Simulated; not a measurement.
# CH7ClSi3: results and run times by method

CH7ClSi3 has 12 atoms, and is taken here as neutral and with spin multiplicity 1. A run at the CCSD(T)/def2-TZVPP level (297 basis functions) needed 3.5 min, on 4 threads of an Arm Neoverse V1. Every run below took under five minutes.

Neighbour distances: Si–Cl 2.10 Å, Si–C 1.87 to 1.88 Å, Si–H 1.48 to 1.49 Å, C–H 1.10 Å. Single points, computed with an electronic-structure code. Hardware for each run: 4 threads of an Arm Neoverse V1.

| Method | Basis | Energy (hartree) | Correlation energy (hartree) | HOMO–LUMO gap (eV) | Dipole (D) | Wall time | Notes |
| --- | --- | --- | --- | --- | --- | --- | --- |
| PBE-D4 | def2-TZVPP (297 functions) | −1370.37538 | – | 2.45 | 1.57 | 3.9 s | also forces |
| r²SCAN-D4 | def2-TZVPP (297 functions) | −1370.93028 | – | 2.73 | 1.65 | 7.5 s | also forces |
| B3LYP-D4 | def2-TZVPP (297 functions) | −1371.17159 | – | 3.95 | 1.67 | 8.5 s | also forces |
| PBE0-D4 | def2-TZVPP (297 functions) | −1370.50643 | – | 4.28 | – | 5.5 s |  |
| ωB97X-V | def2-TZVPP (297 functions) | −1370.84991 | – | 8.56 | – | 13 s |  |
| B2PLYP | def2-TZVPP (297 functions) | −1370.53057 | – | – | – | 11 s | 21 frozen orbitals |
| MP2 | def2-QZVPP (547 functions) | −1369.13661 | −0.77840 | – | – | 41 s | 21 frozen orbitals |
| CCSD(T) | def2-TZVPP (297 functions) | −1369.14737 | −0.83029 | – | – | 3.5 min | 21 frozen orbitals |

On like hardware and at like settings, r²SCAN-D4/def2-TZVPP took about 1.9 times as long as PBE-D4/def2-TZVPP, and B3LYP-D4/def2-TZVPP about 2.2 times. No ratio to PBE-D4/def2-TZVPP is drawn for the other higher levels, since the runs differ in settings.

The CCSD(T)/def2-TZVPP run was launched with `dft run in.yaml --threads 4 --pin off --events-out ev --progress --plain --max-ram 10444MiB`.

Times are wall-clock times, each measured once on a shared host, where other jobs can slow it. The program was a development build of December 2026, and later builds may differ in speed. Unless noted, its times include a search for a lower state from other starts. Results belong to these settings; their convergence is not shown here.
